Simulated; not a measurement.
# NbH at 11 levels of theory: results, times and hardware

NbH has 2 atoms, and is taken here as neutral and with spin multiplicity 7, which need not be its ground state. A run at the CCSDT(Q)/def2-TZVP level (46 basis functions) finished in 11 s, on 1 thread of an Arm Neoverse V1.

Neighbour distances: Nb–H 1.76 Å. Single points, computed with an electronic-structure code. Settings: def2-TZVP (46 functions); unrestricted; core potential. Hardware for each run: 1 thread of an Arm Neoverse V1.

| Method | Energy (hartree) | Correlation energy (hartree) | Wall time | Notes |
| --- | --- | --- | --- | --- |
| PBE | −57.32529 | – | 5.5 s |  |
| B97M-V | −57.31315 | – | 23 s |  |
| r²SCAN | −57.34880 | – | 11 s |  |
| HF | −56.79668 | – | 0.57 s |  |
| HSE06 | −57.30454 | – | 1.8 s |  |
| PBE0 | −57.30520 | – | 1.5 s |  |
| ωB97M-V | −57.20749 | – | 16 s |  |
| B2PLYP | −57.12199 | – | 2.6 s | 4 frozen orbitals |
| RPA@PBE | −56.92815 | −0.14241 | 8.5 s | 4 frozen orbitals |
| CCSD(T) | −56.85580 | −0.05911 | 5.5 s | 4 frozen orbitals |
| CCSDT(Q) | −56.85617 | −0.05949 | 11 s | 4 frozen orbitals |

No ratio to PBE is drawn for the higher levels, because of searches for a lower state. CCSDT(Q) lies 0.37 millihartree below CCSD(T).

The CCSDT(Q) run was launched with `dft run in.yaml --threads 1 --pin off --events-out ev --progress --plain --max-ram 2393MiB`.

Each time is the wall time of a single run on a host shared with other jobs, which makes it rough. The program was a development build of December 2026, and later builds may differ in speed. Unless noted, its times include a search for a lower state from other starts. The results hold for the settings shown, and need not be converged.
